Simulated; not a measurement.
# CH7BOS at 2 levels of theory: results, times and hardware

CH7BOS (SMILES OC[BH2-][SH2+]) has 11 atoms, and is taken here as neutral and with spin multiplicity 1. A run at the r²SCAN-D4/def2-SVP level (95 basis functions) finished in 1.6 s, on 2 threads of an Arm Neoverse V1. Every run below took under ten seconds.

Neighbour distances include: B–S 2.03 Å, C–O 1.45 Å, B–C 1.63 Å, S–H 1.33 to 1.36 Å. Single points, run with an electronic-structure code. Each one ran with 2 threads of an Arm Neoverse V1.

| Method | Basis | Energy (hartree) | Wall time | Notes |
| --- | --- | --- | --- | --- |
| r²SCAN-D4 | def2-SVP (95 functions) | −540.21363 | 1.6 s | no search from other starts |
| HF | STO-3G (31 functions) | −532.84068 | 0.14 s |  |

No ratio is drawn from the two times, since the runs differ in settings.

The r²SCAN-D4/def2-SVP run was launched with `dft run input.yaml --threads 2 --pin off --max-ram 4350MiB --events-out events.jsonl --progress --plain --runs-dir runs`.

Times are wall-clock times, each measured once on a host shared with other jobs, which makes it rough. The times of the program are those of a development build of December 2026. Unless noted, its times include a search for a lower state from other starts. The results hold for the settings shown, and need not be converged.
